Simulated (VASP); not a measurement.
The cost of calculations on Rb2Al2F8

The system is a slab of composition Rb2Al2F8. A run at the r²SCAN level (12 atoms, 4×4×1 shifted k mesh) needed 44 min in VASP, with 1 MPI rank on an Intel Xeon Platinum 8488C (Sapphire Rapids).

Cell: 12 atoms, edges of 3.659, 3.659 and 30.865 Å, angles of 90°. Single point with forces, stress and fields on a grid, computed with VASP 6.6.1. Settings: plane waves to 520 eV with PAW (Al, F, Rb_sv); a 16×16×1 k mesh; no spin polarisation. PBE took 37 min with 1 MPI rank on an Intel Xeon. Result: no gap, largest force 1.667 eV/Å.

The forces show that the atoms are well away from equilibrium.

Another structure of this composition: 12 atoms, edges of 5.029, 4.916 and 21.928 Å, angles of 90°, 90° and 93.2°. Single point with forces, stress and fields on a grid, run with VASP 6.6.1. Settings: plane waves to 520 eV with PAW (Al, F, Rb_sv); a 4×4×1 shifted k mesh; no spin polarisation. r²SCAN took 44 min with 1 MPI rank on an Intel Xeon Platinum 8488C (Sapphire Rapids). Result: no gap, largest force 8.457 eV/Å.

The forces show that the atoms are well away from equilibrium. The time of r²SCAN includes a first step with PBE, which took 7.8 min.

Each step of the r²SCAN run was launched with:
    mpirun -np 1 vasp_std > vasp.out

Each time is the wall time of a single run on a shared host, where other jobs can slow it. The results hold for the settings shown, and need not be converged.
